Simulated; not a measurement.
# How long does CCSD(T) take for C6H9B?

C6H9B has 16 atoms, and is taken here as neutral and with spin multiplicity 1. A run at the CCSD(T)/def2-SVP level (143 basis functions) took 68 s, on 2 threads of an Intel Xeon at 2.5 GHz (Skylake/Cascade Lake).

Neighbour distances: C–C 1.27 to 1.54 Å, B–C 1.68 to 1.82 Å, C–H 1.08 to 1.10 Å, B–H 1.21 Å. Single points, run with an electronic-structure code. Hardware for each run: 2 threads of an Intel Xeon at 2.5 GHz (Skylake/Cascade Lake).

| Method | Basis | Energy (hartree) | Correlation energy (hartree) | Wall time | Notes |
| --- | --- | --- | --- | --- | --- |
| MP2 | def2-TZVPP (343 functions) | −258.18107 | −1.10133 | 37 s | 7 frozen orbitals |
| CCSD(T) | def2-SVP (143 functions) | −257.81490 | −1.01261 | 68 s | 7 frozen orbitals |

No cost ratio is given, since the runs differ in settings.

The CCSD(T)/def2-SVP run was launched with `dft run input.yaml --threads 2 --pin off --max-ram 5220MiB --events-out events.jsonl --progress --plain --runs-dir runs`.

Times are wall-clock times, each measured once on a host shared with other jobs, which makes it rough. The times of the program are those of a development build of December 2026. Unless noted, its times include a search for a lower state from other starts. The results hold for the settings shown, and need not be converged.
